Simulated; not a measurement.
C4H7F3Se at 3 levels of theory: results, times and hardware

C4H7F3Se (SMILES CCC([SeH])C(F)(F)F) has 15 atoms, and is taken here as neutral and with spin multiplicity 1. A run at the CCSD(T)/def2-SVP level (165 basis functions) finished in 2.1 min, on 4 threads of an Arm Neoverse V1. Every run below took under five minutes.

Neighbour distances include: C–Se 1.97 Å, C–F 1.34 to 1.35 Å, C–C 1.52 to 1.53 Å, Se–H 1.47 Å. Single points, computed with an electronic-structure code. Each one ran with 4 threads of an Arm Neoverse V1.

Method   Basis                       Energy (hartree)  Correlation energy (hartree)  Wall time  Notes
MP2      def2-TZVPP (363 functions)  −2855.61266       −1.70182                      17 s       16 frozen orbitals
CCSD(T)  def2-SVP (165 functions)    −2854.50570       −1.43632                      2.1 min    16 frozen orbitals

No cost ratio is given, since the runs differ in settings.

Another geometry was used too. Neighbour distances include: C–Se 1.98 Å, C–F 1.34 Å, C–C 1.51 to 1.53 Å, Se–H 1.45 Å. Single point, run with an electronic-structure code. Settings: def2-SVP (165 functions); no search from other starts. r²SCAN-D4 took 3.3 s on 4 threads of an Arm Neoverse V1. Result: energy −2856.87808 hartree.

The CCSD(T)/def2-SVP run was launched with:
    dft run input.yaml --threads 4 --pin off --max-ram 7830MiB --events-out events.jsonl --progress --plain --runs-dir runs

Each time is the wall time of a single run on a shared host, where other jobs can slow it. The program was a development build of December 2026, and later builds may differ in speed. Unless noted, its times include a search for a lower state from other starts. The results hold for the settings shown, and need not be converged.
